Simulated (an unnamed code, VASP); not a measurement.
# How long does r²SCAN take for Au2AgCl3?

The system is a crystal of composition Au2AgCl3. A relaxation of cell and atoms at the r²SCAN+rVV10 level (6 atoms, 6×6×6 k mesh) finished in 3.1 min in the unnamed code, on 2 threads of an AMD EPYC 7R13 (Zen 3).

Starting cell: 6 atoms, space group Immm, edges of 6.702 Å, angles of 130.7°, 139.9° and 65.4°, 24.16 Å³ per atom. Relaxation of cell and atoms, run with the unnamed code. Settings: plane waves to 500 eV with PAW; a 6×6×6 k mesh; no spin polarisation. r²SCAN+rVV10 took 3.1 min on 2 threads of an AMD EPYC 7R13 (Zen 3). Result: relaxed volume 22.34 Å³/atom, no gap.

The cell is the same as at the start above. Single point with forces, stress and fields on a grid, computed with VASP 6.6.1. Settings: plane waves to 500 eV with PAW (Ag, Au, Cl); a 6×6×6 k mesh; no spin polarisation; PBEsol. Result: gap 0.39 eV, pressure −0.1 GPa.

The r²SCAN+rVV10 run was launched with `dft run input.yaml --threads 2 --pin off --max-ram 29491MiB --backend cpu --events-out ev --progress --plain --runs-dir out`.

Each time is the wall time of a single run on a shared host, where other jobs can slow it. The times of the unnamed code are those of a development build of December 2026. Gaps are read on the k mesh, which can miss the band edges. Results belong to these settings; their convergence is not shown here.
